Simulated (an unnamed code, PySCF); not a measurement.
# What CCSD(T) cost for C5H7N3O

C5H7N3O (SMILES CCn1ncc(C=O)n1) has 16 atoms, and is taken here as neutral and with spin multiplicity 1. A run at the CCSD(T)/def2-SVP level (161 basis functions) took 72 s in the unnamed code, on 4 threads of an Arm Neoverse V2.

Neighbour distances include: N–N 1.30 to 1.32 Å, C–O 1.20 Å, C–N 1.32 to 1.44 Å, C–C 1.41 to 1.53 Å. NMR calculations with field gradients, computed with PySCF 2.14.0 (with in-house routines). Settings: density fitting.
- PW91 (6-311G**, 204 functions; continuum solvent, acetonitrile; also a triplet excitation): mean C shielding 76.2 ppm, mean H shielding 27.28 ppm, HOMO–LUMO gap 3.44 eV
- PBE0 (pcSseg-1, 188 functions): mean C shielding 76.0 ppm, mean H shielding 27.09 ppm, HOMO–LUMO gap 6.02 eV

Another geometry was used too. Neighbour distances include: C–O 1.21 Å, N–N 1.31 to 1.32 Å, C–N 1.32 to 1.45 Å, C–C 1.41 to 1.52 Å. Single points, computed with the unnamed code. Each run used 4 threads of an Arm Neoverse V2.
- MP2 (def2-TZVPP, 377 functions; 9 frozen orbitals): 14 s; energy −433.38711 hartree, correlation energy −1.64363 hartree
- CCSD(T) (def2-SVP, 161 functions; 9 frozen orbitals): 72 s; energy −432.68792 hartree, correlation energy −1.43668 hartree

No cost ratio is given, since the runs differ in settings.

Another geometry was used too. Neighbour distances include: C–O 1.20 Å, N–N 1.30 to 1.32 Å, C–N 1.32 to 1.44 Å, C–C 1.41 to 1.53 Å. Single point, computed with the unnamed code. Settings: def2-SVP (161 functions); no search from other starts. r²SCAN-D4 took 2.6 s on 4 threads of an Arm Neoverse V2. Result: energy −433.63051 hartree.

The CCSD(T)/def2-SVP run was launched with `dft run input.yaml --threads 4 --pin off --max-ram 7830MiB --events-out events.jsonl --progress --plain --runs-dir runs`.

Each time is the wall time of a single run on a shared host, where other jobs can slow it. The unnamed code was a development build of December 2026, and later builds may differ in speed. Unless noted, its times include a search for a lower state from other starts. The results hold for the settings shown, and need not be converged.
